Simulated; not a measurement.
# AlAsH at 11 levels of theory: results, times and hardware

AlAsH has 3 atoms, and is taken here with a charge of +1 and with spin multiplicity 1. A run at the CCSD(T)/def2-QZVPP level (189 basis functions) finished in 49 s, on 1 thread of an Arm Neoverse V1. Every run below took under five minutes.

Neighbour distances: Al–As 2.24 Å, Al–H 1.58 Å. Single points, run with an electronic-structure code.

| Method | Basis | Energy (hartree) | Correlation energy (hartree) | Wall time | Hardware | Notes |
| --- | --- | --- | --- | --- | --- | --- |
| BLYP | def2-QZVPP (189 functions) | −2478.69127 | – | 56 s | 1 thread, Arm Neoverse V1 | unrestricted |
| PBE | def2-QZVPP (189 functions) | −2478.15402 | – | 54 s | 1 thread, Arm Neoverse V1 | unrestricted |
| B97M-V | def2-QZVPP (189 functions) | −2478.15006 | – | 3.1 min | 1 thread, Arm Neoverse V1 | unrestricted |
| r²SCAN | def2-QZVPP (189 functions) | −2478.58739 | – | 1.8 min | 1 thread, Arm Neoverse V1 | unrestricted |
| HF | def2-QZVPP (189 functions) | −2476.47411 | – | 32 s | 1 thread, Arm Neoverse V1 | unrestricted |
| B3LYP | def2-QZVPP (189 functions) | −2478.69239 | – | 59 s | 1 thread, Arm Neoverse V1 | unrestricted |
| PBE0 | def2-QZVPP (189 functions) | −2478.23817 | – | 65 s | 1 thread, Arm Neoverse V1 | unrestricted |
| ωB97M-V | def2-QZVPP (189 functions) | −2478.48206 | – | 2.2 min | 1 thread, Arm Neoverse V1 | unrestricted |
| B2PLYP | def2-QZVPP (189 functions) | −2478.09816 | – | 71 s | 1 thread, Arm Neoverse V1 | 19 frozen orbitals; unrestricted |
| RPA@PBE | cc-pVDZ (50 functions) | −2476.59746 | −0.23612 | 13 s | 1 thread, Intel Xeon Platinum 8488C (Sapphire Rapids) | 19 frozen orbitals; unrestricted |
| CCSD(T) | def2-QZVPP (189 functions) | −2476.63019 | −0.20291 | 49 s | 1 thread, Arm Neoverse V1 | 19 frozen orbitals |

No ratio to PBE/def2-QZVPP is drawn for the higher levels, because of different hardware or settings or searches for a lower state. ⟨S²⟩ of the unrestricted determinant reaches 1.02, against 0.00 for a pure spin state.

The CCSD(T)/def2-QZVPP run was launched with `dft run in.yaml --threads 1 --pin off --events-out ev --progress --plain --max-ram 2393MiB`.

Each time is the wall time of a single run on a shared host, where other jobs can slow it. The program was a development build of December 2026, and later builds may differ in speed. Unless noted, its times include a search for a lower state from other starts. The results hold for the settings shown, and need not be converged.
